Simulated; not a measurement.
What HF and r²SCAN cost for C2H4N

C2H4N has 7 atoms, and is taken here with a charge of −1 and with spin multiplicity 1. A run at the r²SCAN-D4/def2-SVPD level (92 basis functions) needed 2.6 s, on 1 thread of an AMD EPYC (Zen 3). Every run below took under ten seconds.

Neighbour distances: C–N 1.33 Å, C–C 1.21 Å, N–H 1.01 to 1.07 Å, C–H 1.05 Å. No bond of normal length joins C2H3N and H, which come within 1.49 Å. Single points, run with an electronic-structure code. Each run used 1 thread of an AMD EPYC (Zen 3).

Method     Basis                     Energy (hartree)  HOMO–LUMO gap (eV)  Wall time  Notes
r²SCAN-D4  def2-SVPD (92 functions)  −133.06112        3.01                2.6 s      no search from other starts
HF         STO-3G (19 functions)     −130.42284        –                   0.22 s

No cost ratio is given, since the runs differ in settings. The highest filled level lies above zero in at least one run, where the extra charge is then held only by the finite basis.

The r²SCAN-D4/def2-SVPD run was launched with:
    dft run input.yaml --threads 1 --pin off --max-ram 2610MiB --events-out events.jsonl --progress --plain --runs-dir runs

Each time is the wall time of a single run on a shared host, where other jobs can slow it. The times of the program are those of a development build of December 2026. Unless noted, its times include a search for a lower state from other starts. Results belong to these settings; their convergence is not shown here.
